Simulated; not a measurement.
# What r²SCAN and HSE06 cost for SiC

The system is a periodic cell of composition SiC. A run at the HSE06 level (192 atoms, 1×1×1 k mesh) needed 75 s, on one NVIDIA GB200 GPU and 8 threads of an Arm Neoverse V2. Every run below took under five minutes.

Cell: 192 atoms, edges of 12.283, 16.009 and 10.089 Å, angles of 90°, 10.33 Å³ per atom. Single points with forces, populations and analysis of states, computed with an electronic-structure code. Settings: a 1×1×1 k mesh; no spin polarisation. Each one ran with one NVIDIA GB200 GPU and 8 threads of an Arm Neoverse V2.
- r²SCAN (plane waves to 500 eV with PAW): 5.8 s; gap 2.88 eV, largest force 0.105 eV/Å
- HSE06 (plane waves to 420 eV with PAW): 75 s; gap 3.42 eV, largest force 0.119 eV/Å

No ratio is drawn from the two times, since the runs differ in settings.

The HSE06 run was launched with `dft run in.yaml --threads 8 --pin off --max-ram 118750MiB --runs-dir r --events-out ev --progress --plain --backend cuda --devices 0, --max-vram 170GiB`.

Each time is the wall time of a single run on a host shared with other jobs, which makes it rough. Other jobs may have used the GPU too. The program was a development build of December 2026, and later builds may differ in speed. Gaps are read on the k mesh, which can miss the band edges. Results belong to these settings; their convergence is not shown here.
